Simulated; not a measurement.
How long does r²SCAN take for CH3Al2Br?

CH3Al2Br has 7 atoms, and is taken here as neutral and with spin multiplicity 3, which need not be its ground state. A run at the r²SCAN-D4/def2-SVP level (97 basis functions) took 3.6 s, on 1 thread of an Intel Xeon 6975P-C (Granite Rapids). Every run below took under ten seconds.

Neighbour distances include: Al–Br 2.46 to 2.66 Å, Al–Al 2.62 Å, Al–C 2.05 Å, Al–H 1.58 Å. Single points, run with an electronic-structure code. Settings: unrestricted. Each one ran with 1 thread of an Intel Xeon 6975P-C (Granite Rapids).

Method     Basis                    Energy (hartree)  Wall time  Notes
r²SCAN-D4  def2-SVP (97 functions)  −3098.33810       3.6 s      no search from other starts
HF         STO-3G (44 functions)    −3061.79530       0.48 s

No ratio is drawn from the two times, since the runs differ in settings.

The r²SCAN-D4/def2-SVP run was launched with:
    dft run input.yaml --threads 1 --pin off --max-ram 2610MiB --events-out events.jsonl --progress --plain --runs-dir runs

Times are wall-clock times, each measured once on a host shared with other jobs, which makes it rough. The program was a development build of December 2026, and later builds may differ in speed. Unless noted, its times include a search for a lower state from other starts. Results belong to these settings; their convergence is not shown here.
